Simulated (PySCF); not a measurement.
# The cost of calculations on BiOCl

BiOCl has 3 atoms, and is taken here as neutral and with spin multiplicity 1. A run at the B3LYP level (58 basis functions) finished in 1.1 s in PySCF, on 2 threads of an Arm Neoverse V2, building on an earlier run.

Neighbour distances: Bi–Cl 2.49 Å, Bi–O 1.92 Å. Single points with forces, computed with PySCF 2.14.0. Settings: Bi def2-SVP with ECP60, O def2-SVP, Cl def2-SVP (58 functions); density fitting; started from an earlier run. Hardware for each run: 2 threads of an Arm Neoverse V2.
- r²SCAN: 1.6 s; energy −749.88183 hartree, HOMO–LUMO gap 2.47 eV, dipole 4.48 D
- B3LYP: 1.1 s; energy −749.92733 hartree, HOMO–LUMO gap 3.78 eV, dipole 4.51 D

No cost ratio is given, because of a start from an earlier run.

The B3LYP run was launched with `OMP_NUM_THREADS=2 python run.py`.

Times are wall-clock times, each measured once on a host shared with other jobs, which makes it rough. Results belong to these settings; their convergence is not shown here.
